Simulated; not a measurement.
# Timings for C3H5N3O: r²SCAN, CCSD(T) and more

C3H5N3O (SMILES OCc1nnc[nH]1) has 12 atoms, and is taken here as neutral and with spin multiplicity 1. A run at the CCSD(T)/def2-SVP level (123 basis functions) took 28 s, on 2 threads of an Arm Neoverse V2. Every run below took under a minute.

Neighbour distances include: C–O 1.42 Å, N–N 1.38 Å, C–N 1.31 to 1.37 Å, C–C 1.50 Å. Single points, run with an electronic-structure code. Each run used 2 threads of an Arm Neoverse V2.

| Method | Basis | Energy (hartree) | Correlation energy (hartree) | Wall time | Notes |
| --- | --- | --- | --- | --- | --- |
| MP2 | def2-TZVPP (287 functions) | −356.14963 | −1.32108 | 9.3 s | 7 frozen orbitals |
| CCSD(T) | def2-SVP (123 functions) | −355.55587 | −1.14169 | 28 s | 7 frozen orbitals |

No cost ratio is given, since the runs differ in settings.

Another geometry was used too. Neighbour distances include: C–O 1.41 Å, N–N 1.34 Å, C–N 1.30 to 1.37 Å, C–C 1.49 Å. Single point, computed with an electronic-structure code. Settings: def2-SVP (123 functions); no search from other starts. r²SCAN-D4 took 2.4 s on 2 threads of an Arm Neoverse V2. Result: energy −356.31664 hartree, HOMO–LUMO gap 5.14 eV.

The CCSD(T)/def2-SVP run was launched with `dft run input.yaml --threads 2 --pin off --max-ram 5220MiB --events-out events.jsonl --progress --plain --runs-dir runs`.

Each time is the wall time of a single run on a shared host, where other jobs can slow it. The program was a development build of December 2026, and later builds may differ in speed. Unless noted, its times include a search for a lower state from other starts. Results belong to these settings; their convergence is not shown here.
